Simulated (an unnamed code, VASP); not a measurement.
# Zr3N: PBEsol and r²SCAN

The system is a crystal of composition Zr3N. A relaxation of cell and atoms at the r²SCAN level (8 atoms, 6×6×4 k mesh) took 62 s in the unnamed code, on 2 threads of an Arm Neoverse V2.

Starting cell: 8 atoms, space group P6_322, edges of 5.684, 5.684 and 5.225 Å, angles of 90°, 90° and 120°, 18.27 Å³ per atom. Relaxation of cell and atoms, computed with the unnamed code. Settings: plane waves to 500 eV with PAW; a 6×6×4 k mesh; no spin polarisation. r²SCAN took 62 s on 2 threads of an Arm Neoverse V2. Result: relaxed volume 18.34 Å³/atom, no gap.

Starting cell: 8 atoms, space group P6_322, edges of 5.616, 5.616 and 5.186 Å, angles of 90°, 90° and 120°, 17.71 Å³ per atom. Relaxation of cell and atoms, computed with VASP 6.6.1. Settings: plane waves to 600 eV with PAW (N, Zr_sv); a 6×6×4 k mesh; no spin polarisation; PBEsol. Result: relaxed volume 17.75 Å³/atom, no gap.

The r²SCAN run was launched with `dft run input.yaml --threads 2 --pin off --max-ram 5120MiB --backend cpu --events-out ev --progress --plain --runs-dir out`.

Times are wall-clock times, each measured once on a host shared with other jobs, which makes it rough. The times of the unnamed code are those of a development build of December 2026. The results hold for the settings shown, and need not be converged.
